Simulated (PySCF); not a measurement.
# C3H3ClFNO: results and run times by method

C3H3ClFNO (SMILES NC(=O)C(F)=CCl) has 10 atoms, and is taken here as neutral and with spin multiplicity 1. A run at the B3LYP-D3(BJ)/ma-def2-SVP level (145 basis functions) needed 5.0 s in PySCF, on 1 thread of an Arm Neoverse V1. Every run below took under a minute.

Neighbour distances include: C–Cl 1.71 Å, C–F 1.34 Å, C–O 1.21 Å, C–N 1.35 Å. NMR calculation, run with PySCF 2.14.0 (with in-house routines). Settings: pcSseg-1 (141 functions); density fitting. PBE0 took 31 s on 1 thread of an Intel Xeon at 2.5 GHz. Result: mean C shielding 38.7 ppm, mean H shielding 26.05 ppm, HOMO–LUMO gap 6.52 eV.

Another geometry was used too. Neighbour distances include: C–Cl 1.70 Å, C–F 1.35 Å, C–O 1.21 Å, C–N 1.36 Å. Single point, computed with PySCF 2.14.0 (with in-house routines). Settings: ma-def2-SVP (145 functions); density fitting. B3LYP-D3(BJ) took 5.0 s on 1 thread of an Arm Neoverse V1. Result: energy −805.77532 hartree, HOMO–LUMO gap 5.65 eV, dipole 3.18 D.

Each time is the wall time of a single run on a shared host, where other jobs can slow it. Results belong to these settings; their convergence is not shown here.
